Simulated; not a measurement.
The cost of calculations on Ta7

Ta7 has 7 atoms, and is taken here with a charge of −1 and with spin multiplicity 1. A run at the RPA@PBE/def2-TZVPD level (301 basis functions) needed 49 s, on 4 threads of an Arm Neoverse V1, building on an earlier run. Every run below took under five minutes.

Neighbour distances: Ta–Ta 2.50 to 4.07 Å. Single points, computed with an electronic-structure code. Settings: def2-TZVPD (301 functions); no search from other starts; core potential; started from an earlier run. Each one ran with 4 threads of an Arm Neoverse V1.

Method      Energy (hartree)  Correlation energy (hartree)  HOMO–LUMO gap (eV)  Wall time  Notes
PBE-D4      −399.33038        –                             0.34                17 s       also forces
B97M-V      −398.96695        –                             0.34                67 s
r²SCAN-D4   −399.20002        –                             0.44                31 s
PBE0-D4     −398.89683        –                             1.36                26 s
r²SCAN0-D4  −398.75464        –                             1.41                55 s
PBE-QIDH    −398.32990        –                             –                   61 s       no frozen orbitals
MP2         −397.47371        −3.37848                      –                   2.5 min    no frozen orbitals
RPA@PBE     −397.70765        −3.76015                      –                   49 s       no frozen orbitals

No ratio to PBE-D4 is drawn for the higher levels, since the runs differ in settings.

The RPA@PBE run was launched with:
    dft run in.yaml --threads 4 --pin off --events-out ev --progress --plain --max-ram 4787MiB

Each time is the wall time of a single run on a host shared with other jobs, which makes it rough. The times of the program are those of a development build of December 2026. Results belong to these settings; their convergence is not shown here.
